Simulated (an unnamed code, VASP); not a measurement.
How long does r²SCAN take for Co6?

The system is an interface cell of composition Co6. A relaxation of the atoms and part of the cell at the r²SCAN level (6 atoms, 21×21×7 k mesh) needed 1.9 min in the unnamed code, on 6 threads of an AMD EPYC 9R45 (Zen 5).

Starting cell: 6 atoms, edges of 2.476, 2.476 and 11.989 Å, angles of 90°, 90° and 120°. Relaxation of the atoms and part of the cell, computed with the unnamed code. Further output: populations and fields on a grid. Settings: plane waves to 500 eV with PAW (an earlier set); a 21×21×7 k mesh; spin-polarised. r²SCAN took 1.9 min on 6 threads of an AMD EPYC 9R45 (Zen 5). Result: no gap, net moment 11.06 μB.

Another structure of this composition: 6 atoms, edges of 2.495, 2.495 and 12.130 Å, angles of 90°, 90° and 120°. Single point with forces, stress and populations, computed with VASP 6.6.1. Settings: plane waves to 520 eV with PAW (Co); a 21×21×7 k mesh; spin-polarised; PBE. Result: no gap, net moment 9.91 μB.

The r²SCAN run was launched with:
    dft run input.yaml --threads 6 --pin off --max-ram 18432MiB --backend cpu --events-out ev --progress --plain --runs-dir out

Times are wall-clock times, each measured once on a host shared with other jobs, which makes it rough. The times of the unnamed code are those of a development build of December 2026. With spin, its times can include a search for a lower state. Some runs may not have reached the lowest state. Results belong to these settings; their convergence is not shown here.
